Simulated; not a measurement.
What r²SCAN and CCSD(T) cost for C3H9B2Br

C3H9B2Br (SMILES CBCCBBr) has 15 atoms, and is taken here as neutral and with spin multiplicity 1. A run at the CCSD(T)/def2-SVP level (147 basis functions) took 32 s, on 4 threads of an Arm Neoverse V1.

Neighbour distances include: B–Br 1.92 Å, C–C 1.54 Å, B–C 1.56 to 1.57 Å, C–H 1.10 to 1.11 Å. Single points, computed with an electronic-structure code. Hardware for each run: 4 threads of an Arm Neoverse V1.

Method   Basis                       Energy (hartree)  Correlation energy (hartree)  Wall time  Notes
MP2      def2-TZVPP (329 functions)  −2741.71640       −0.99640                      7.8 s      14 frozen orbitals
CCSD(T)  def2-SVP (147 functions)    −2741.14007       −0.91420                      32 s       14 frozen orbitals

No ratio is drawn from the two times, since the runs differ in settings.

Another geometry was used too. Neighbour distances include: B–Br 1.87 Å, C–C 1.54 Å, B–C 1.57 to 1.58 Å, C–H 1.09 to 1.10 Å. Single point, run with an electronic-structure code. Settings: def2-SVP (147 functions); no search from other starts. r²SCAN-D4 took 1.9 s on 4 threads of an Arm Neoverse V1. Result: energy −2743.05417 hartree.

The CCSD(T)/def2-SVP run was launched with:
    dft run input.yaml --threads 4 --pin off --max-ram 7830MiB --events-out events.jsonl --progress --plain --runs-dir runs

Each time is the wall time of a single run on a shared host, where other jobs can slow it. The times of the program are those of a development build of December 2026. Unless noted, its times include a search for a lower state from other starts. The results hold for the settings shown, and need not be converged.
